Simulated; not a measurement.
CHFGeSn at 2 levels of theory: results, times and hardware

CHFGeSn (SMILES [F][Ge]#[C][SnH]) has 5 atoms, and is taken here as neutral and with spin multiplicity 3, which need not be its ground state. A run at the r²SCAN-D4/def2-SVP level (91 basis functions) needed 14 s, on 1 thread of an AMD EPYC (Zen 3). Every run below took under a minute.

Neighbour distances: Sn–C 2.14 Å, Ge–F 1.84 Å, Ge–C 1.98 Å, Sn–H 1.84 Å. Single points, computed with an electronic-structure code. Settings: unrestricted. Hardware for each run: 1 thread of an AMD EPYC (Zen 3).

Method     Basis                    Energy (hartree)  Wall time  Notes
r²SCAN-D4  def2-SVP (91 functions)  −2429.36960       14 s       no search from other starts; core potential
HF         STO-3G (56 functions)    −8150.90560       26 s

No ratio is drawn from the two times, since the runs differ in settings. ⟨S²⟩ of the unrestricted determinant reaches 2.30, against 2.00 for a pure spin state.

The r²SCAN-D4/def2-SVP run was launched with:
    dft run input.yaml --threads 1 --pin off --max-ram 2610MiB --events-out events.jsonl --progress --plain --runs-dir runs

Each time is the wall time of a single run on a shared host, where other jobs can slow it. The times of the program are those of a development build of December 2026. Unless noted, its times include a search for a lower state from other starts. Results belong to these settings; their convergence is not shown here.
